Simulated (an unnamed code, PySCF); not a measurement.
# The cost of calculations on C5H5FO

C5H5FO (SMILES O=C1C=CC(F)C1) has 12 atoms, and is taken here as neutral and with spin multiplicity 1. A run at the CCSD(T)/def2-SVP level (123 basis functions) needed 26 s in the unnamed code, on 2 threads of an Intel Xeon at 2.7 GHz.

Neighbour distances: C–F 1.39 Å, C–O 1.21 Å, C–C 1.34 to 1.53 Å, C–H 1.09 to 1.11 Å. Single points, computed with the unnamed code. Hardware for each run: 2 threads of an Intel Xeon at 2.7 GHz.

| Method | Basis | Energy (hartree) | Correlation energy (hartree) | Wall time | Notes |
| --- | --- | --- | --- | --- | --- |
| MP2 | def2-TZVPP (287 functions) | −367.94463 | −1.26430 | 13 s | 7 frozen orbitals |
| CCSD(T) | def2-SVP (123 functions) | −367.34025 | −1.09153 | 26 s | 7 frozen orbitals |

No cost ratio is given, since the runs differ in settings.

Another geometry was used too. Neighbour distances: C–F 1.38 Å, C–O 1.21 Å, C–C 1.31 to 1.54 Å, C–H 1.04 to 1.11 Å. The geometry need not be a minimum. NMR calculation, run with PySCF 2.14.0 (with in-house routines). Settings: pcSseg-1 (144 functions); density fitting; PBE0. Result: mean C shielding 55.0 ppm, mean H shielding 26.64 ppm, HOMO–LUMO gap 5.84 eV.

Another geometry was used too. Neighbour distances: C–F 1.38 Å, C–O 1.20 Å, C–C 1.33 to 1.53 Å, C–H 1.08 to 1.10 Å. Single point, run with the unnamed code. Settings: def2-SVP (123 functions); no search from other starts. r²SCAN-D4 took 1.8 s on 2 threads of an Intel Xeon at 2.7 GHz. Result: energy −368.11191 hartree.

The CCSD(T)/def2-SVP run was launched with `dft run input.yaml --threads 2 --pin off --max-ram 4350MiB --events-out events.jsonl --progress --plain --runs-dir runs`.

Times are wall-clock times, each measured once on a shared host, where other jobs can slow it. The unnamed code was a development build of December 2026, and later builds may differ in speed. Unless noted, its times include a search for a lower state from other starts. The results hold for the settings shown, and need not be converged.
